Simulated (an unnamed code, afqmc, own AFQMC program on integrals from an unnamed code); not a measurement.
SiH2Cl at 15 levels of theory: results, times and hardware

SiH2Cl has 4 atoms, and is taken here as neutral and with spin multiplicity 2.

Neighbour distances: Cl–H 1.58 Å, Si–H 1.53 to 1.56 Å. The geometry need not be a minimum. Single points, computed with the unnamed code.

Method                Basis                       Energy (hartree)  Correlation energy (hartree)  Wall time  Hardware                                           Notes
LDA                   cc-pVDZ (46 functions)      −748.09884        –                             3.1 s      1 thread, Arm Neoverse V1                          unrestricted
PBE                   cc-pVDZ (46 functions)      −750.43701        –                             6.5 s      1 thread, Arm Neoverse V1                          unrestricted
r²SCAN                cc-pVDZ (46 functions)      −750.71446        –                             12 s       1 thread, Arm Neoverse V1                          unrestricted
HF                    cc-pVDZ (46 functions)      −749.48145        –                             1.6 s      1 thread, Arm Neoverse V1                          unrestricted
B3LYP                 cc-pVDZ (46 functions)      −750.81556        –                             2.6 s      1 thread, Arm Neoverse V1                          unrestricted
PBE0                  cc-pVDZ (46 functions)      −750.49902        –                             2.5 s      1 thread, Arm Neoverse V1                          unrestricted
ωB97M-V               cc-pVDZ (46 functions)      −750.71832        –                             11 s       1 thread, Arm Neoverse V1                          unrestricted
B2PLYP                cc-pVDZ (46 functions)      −750.49625        –                             3.0 s      1 thread, Arm Neoverse V1                          10 frozen orbitals; unrestricted
MP2                   6-31G* (42 functions)       −749.62239        −0.18642                      2.0 s      1 thread, Arm Neoverse V1                          10 frozen orbitals; unrestricted; also forces
RPA@PBE               cc-pVDZ (46 functions)      −749.87417        −0.41901                      11 s       1 thread, Arm Neoverse V1                          10 frozen orbitals; unrestricted
FIC-NEVPT4(SD)(13,7)  6-31G (30 functions)        −749.51002        –                             1.9 s      1 thread, Arm Neoverse V1                          restricted open-shell
CCSD                  cc-pVDZ (46 functions)      −749.74027        −0.25881                      14 s       1 thread, Arm Neoverse V1                          10 frozen orbitals; unrestricted
CCSD(T)               cc-pVDZ (46 functions)      −749.74626        −0.26481                      15 s       1 thread, Arm Neoverse V1                          10 frozen orbitals; unrestricted
CCSD(T)               def2-QZVPP (200 functions)  −749.89745        −0.37881                      20 s       1 × NVIDIA H100 + 1 thread, AMD EPYC 7R13 (Zen 3)  10 frozen orbitals; unrestricted
CCSDT(Q)              cc-pVDZ (46 functions)      −749.74813        −0.26668                      2.0 min    1 thread, Arm Neoverse V1                          10 frozen orbitals; unrestricted

No ratio to PBE/cc-pVDZ is drawn for the higher levels, because of different hardware or settings or searches for a lower state. ⟨S²⟩ of the unrestricted determinant reaches 1.08, against 0.75 for a pure spin state. CCSDT(Q)/cc-pVDZ lies 1.87 millihartree below CCSD(T)/cc-pVDZ. The T1 diagnostic reaches 0.077, so coupled cluster is less dependable here than usual.

The geometry is the same as above. Single point, run with afqmc (an in-house AFQMC program). Settings: cc-pVTZ (96 functions); unrestricted; 13 correlated electrons; integrals made beforehand; AFQMC/CISD (phaseless, with the CISD trial state; statistical error 0.22 millihartree). Result: energy −749.86087 hartree.

The AFQMC/CISD/cc-pVTZ run was launched with:
    afqmc ham --method phaseless --trial cisd --walkers 1500 --populations 20 --least-time 60 --time-step 0.005 --steps-per-block 50 --equilibration-blocks 28 --max-blocks 4000 --target-error 0.00021 --factor-cut 1e-05 --start spin_pure --seed 5905 --release-times 0.24,0.51,0.99,1.62,2.4 --release-step 0.03 --release-every 3 --taylor-order 6

Each time is the wall time of a single run on a host shared with other jobs, which makes it rough. Other jobs may have used the GPU too. The unnamed code was a development build of December 2026, and later builds may differ in speed. Unless noted, its times include a search for a lower state from other starts. Results belong to these settings; their convergence is not shown here.
